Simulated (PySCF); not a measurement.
# What WP04 and PBE0 cost for C2H11B3N4

C2H11B3N4 (SMILES CN(C)B1NBNBN1) has 20 atoms, and is taken here as neutral and with spin multiplicity 1. An NMR calculation at the PBE0/pcSseg-1 level (208 basis functions) took 27 s in PySCF, on 1 thread of an AMD EPYC 9B14. Every run below took under a minute.

Neighbour distances include: C–N 1.44 Å, B–N 1.42 to 1.45 Å, N–H 1.01 Å, C–H 1.10 to 1.11 Å. NMR calculations, run with PySCF 2.14.0 (with in-house routines). Settings: pcSseg-1 (208 functions); density fitting. Each one ran with 1 thread of an AMD EPYC 9B14.
- PBE0 (also field gradients): 27 s; mean C shielding 147.7 ppm, mean H shielding 27.76 ppm, HOMO–LUMO gap 7.04 eV
- WP04: 27 s; mean C shielding 134.6 ppm, mean H shielding 28.35 ppm, HOMO–LUMO gap 6.35 eV

No ratio is drawn from the two times, since the runs differ in settings.

Each time is the wall time of a single run on a shared host, where other jobs can slow it. Results belong to these settings; their convergence is not shown here.
